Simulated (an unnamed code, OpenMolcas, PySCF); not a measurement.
How long does CCSD(T) take for BNH3OCl?

BNH3OCl has 7 atoms, and is taken here with a charge of +1 and with spin multiplicity 2. A run at the CCSD(T)/def2-SVPD level (114 basis functions) needed 97 s in the unnamed code, on 1 thread of an Intel Xeon 6975P-C (Granite Rapids).

Neighbour distances include: B–Cl 1.79 Å, B–O 1.36 Å, B–N 1.39 Å, O–H 0.96 Å. Single points, computed with the unnamed code. Settings: def2-SVPD (114 functions); unrestricted. Each run used 1 thread of an Intel Xeon 6975P-C (Granite Rapids).

Method   Energy (hartree)  Correlation energy (hartree)  Wall time  Notes
PBE      −615.99204        –                             15 s
revPBE   −616.23315        –                             15 s
r²SCAN   −616.24847        –                             17 s
HF       −614.80523        –                             9.0 s
B3LYP    −616.37671        –                             16 s
BHLYP    −616.27535        –                             13 s
PBE0     −616.02939        –                             16 s
MP2      −615.36327        −0.55804                      8.7 s      8 frozen orbitals
CCSD(T)  −615.41881        −0.61358                      97 s       8 frozen orbitals

No ratio to PBE is drawn for the higher levels, because of different settings or searches for a lower state. MP2 gives 91 % of the correlation energy of CCSD(T).

The geometry is the same as above. Single points, computed with PySCF 2.14.0. Settings: def2-SVPD (114 functions); unrestricted. Each one ran with 1 thread of an Arm Neoverse V1.

Method  Energy (hartree)  Notes
BHLYP   −616.27535
B2PLYP  −616.06787        8 frozen orbitals

At the same numerical settings on the same kind of machine, B2PLYP took about as long as BHLYP.

The geometry is the same as above. Single points, computed with OpenMolcas 26.06. Settings: def2-SVPD (114 functions); unrestricted. Hardware for each run: 1 thread of an Intel Xeon Platinum 8259CL (Cascade Lake).

Method  Energy (hartree)
PBE     −615.99204
r²SCAN  −616.24846
HF      −614.80523
B3LYP   −616.37671

The CCSD(T) run was launched with:
    dft run molecule.yaml --threads 1 --pin off --max-ram 3480MiB --events-out events.jsonl --progress --plain --runs-dir runs

Times are wall-clock times, each measured once on a host shared with other jobs, which makes it rough. The times of the unnamed code are those of a development build of December 2026. Unless noted, its times include a search for a lower state from other starts. Results belong to these settings; their convergence is not shown here.
